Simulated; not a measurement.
SiHS2: results and run times by method

SiHS2 has 4 atoms, and is taken here as neutral and with spin multiplicity 2. A run at the CCSD(T)/def2-TZVPP level (140 basis functions) needed 46 s, on 2 threads of an Arm Neoverse V1. Every run below took under a minute.

Neighbour distances: S–S 1.95 Å, Si–S 2.10 Å, S–H 1.36 Å. Single points, run with an electronic-structure code. Settings: def2-TZVPP (140 functions); unrestricted. Each run used 2 threads of an Arm Neoverse V1.

Method     Energy (hartree)  Correlation energy (hartree)  Wall time  Notes
PBE-D4     −1085.94978       –                             4.3 s
r²SCAN-D4  −1086.34493       –                             9.5 s
B3LYP-D4   −1086.48206       –                             5.5 s
PBE0-D4    −1086.02725       –                             6.0 s
ωB97M-V    −1086.35226       –                             17 s
CCSD(T)    −1085.01719       −0.50266                      46 s       15 frozen orbitals

No ratio to PBE-D4 is drawn for the higher levels, because of different settings or searches for a lower state.

The CCSD(T) run was launched with:
    dft run in.yaml --threads 2 --pin off --events-out ev --progress --plain --max-ram 4352MiB

Times are wall-clock times, each measured once on a host shared with other jobs, which makes it rough. The times of the program are those of a development build of December 2026. Unless noted, its times include a search for a lower state from other starts. Results belong to these settings; their convergence is not shown here.
